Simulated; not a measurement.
# Timings for GeAs4: PBE and r²SCAN

The system is a crystal of composition GeAs4. A run at the r²SCAN level (5 atoms, 12×12×12 k mesh) finished in 71 s, on 1 thread of an Intel Xeon Platinum 8488C (Sapphire Rapids).

Cell: 5 atoms, space group R-3m, edges of 8.204 Å, angles of 27.1°, 20.20 Å³ per atom. Single points with forces and stress, computed with an electronic-structure code. Settings: a 12×12×12 k mesh; no spin polarisation. Each one ran with 1 thread of an Intel Xeon Platinum 8488C (Sapphire Rapids).

| Method | Basis | Gap (eV) | Pressure (GPa) | Largest force (eV/Å) | Wall time | Notes |
| --- | --- | --- | --- | --- | --- | --- |
| PBE | PAW, 420 eV | none | 0.0 | 0.006 | 2.1 min | also bands on a path, DOS, Bader charges, populations and fields on a grid |
| r²SCAN | PAW, 500 eV | none | −2.3 | 0.090 | 71 s |  |

No ratio is drawn from the two times, since the runs differ in settings.

The r²SCAN run was launched with `dft run input.yaml --threads 1 --pin off --max-ram 2560MiB --backend cpu --events-out ev --progress --plain --runs-dir out`.

Each time is the wall time of a single run on a shared host, where other jobs can slow it. The program was a development build of December 2026, and later builds may differ in speed. Results belong to these settings; their convergence is not shown here.
